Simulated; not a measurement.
The cost of calculations on Zr5CuIn3

The system is a crystal of composition Zr5CuIn3. A run at the r²SCAN level (18 atoms, 5×5×6 k mesh) took 3.7 min, on 1 thread of an Arm Neoverse V2. Every run below took under five minutes.

Cell: 18 atoms, space group P6_3/mcm, edges of 8.839, 8.839 and 5.975 Å, angles of 90°, 90° and 120°, 22.46 Å³ per atom. Single points with forces, stress, populations and field gradients, computed with an electronic-structure code. Settings: no spin polarisation. Each one ran with 1 thread of an Arm Neoverse V2.

Method  Basis        k mesh  Gap (eV)  Pressure (GPa)  Largest force (eV/Å)  Wall time  Notes
PBE     PAW, 420 eV  4×4×5   none      −3.6            0.128                 75 s       also fields on a grid
r²SCAN  PAW, 500 eV  5×5×6   none      −4.7            0.179                 3.7 min

No cost ratio is given, since the runs differ in settings.

The r²SCAN run was launched with:
    dft run input.yaml --threads 1 --pin off --max-ram 2560MiB --backend cpu --events-out ev --progress --plain --runs-dir out

Each time is the wall time of a single run on a host shared with other jobs, which makes it rough. The program was a development build of December 2026, and later builds may differ in speed. Results belong to these settings; their convergence is not shown here.
